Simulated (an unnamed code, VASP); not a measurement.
# Timings for ZrSi7O16: PBE, HSE06 and more

The system is a supercell of composition ZrSi7O16 with a charge of +1 per cell. A run at the HSE06 level (24 atoms, 1×1×1 shifted k mesh) took 18 s in the unnamed code, on 8 threads of an Intel Xeon 6975P-C (Granite Rapids), building on an earlier run.

Cell: 24 atoms, edges of 8.726, 8.726 and 7.186 Å, angles of 65.7°, 65.7° and 48.6°, 15.27 Å³ per atom. Single points with forces, computed with the unnamed code. Settings: a 1×1×1 shifted k mesh; spin-polarised; total moment held. Each one ran with 8 threads of an Intel Xeon 6975P-C (Granite Rapids).

| Method | Basis | Gap (eV) | Largest force (eV/Å) | Net moment (μB) | Wall time | Notes |
| --- | --- | --- | --- | --- | --- | --- |
| PBE | PAW (an earlier set), 550 eV | 0.13 | 0.013 | 1.00 | 3.1 s |  |
| r²SCAN | PAW (an earlier set), 500 eV | 0.17 | 0.409 | 1.00 | 5.3 s |  |
| HSE06 | PAW (an earlier set), 420 eV | 0.60 | 0.592 | 1.00 | 18 s | started from an earlier run; also populations, field gradients and analysis of states |

No ratio to PBE is drawn for r²SCAN or HSE06, since the runs differ in settings. At one k point in this cell, the results of HSE06 may be off.

The cell is the same as above. Single points with forces, stress and populations, run with VASP 6.6.1. Settings: a 1×1×1 shifted k mesh; spin-polarised; symmetry off; total moment held.

| Method | Basis | Largest force (eV/Å) | Net moment (μB) | Notes |
| --- | --- | --- | --- | --- |
| PBE | PAW (O, Si, Zr_sv), 520 eV | 0.047 | 1.00 | also fields on a grid |
| r²SCAN | PAW (O, Si, Zr_sv), 580 eV | 0.396 | 1.00 |  |
| HSE06 | PAW (O, Si, Zr_sv), 520 eV | 0.546 | 1.00 | PRECFOCK = Fast; also field gradients |

The HSE06 (unnamed code) run was launched with `dft run input.yaml --threads 8 --pin off --max-ram 19783MiB --backend cpu --events-out ev --progress --plain --runs-dir out`.

Each time is the wall time of a single run on a host shared with other jobs, which makes it rough. The times of the unnamed code are those of a development build of December 2026. With spin, its times can include a search for a lower state. Gaps lie between the cell's highest filled and lowest empty level on the k mesh. The 1×1×1 mesh is coarse, and a denser one would cost more. The results hold for the settings shown, and need not be converged.
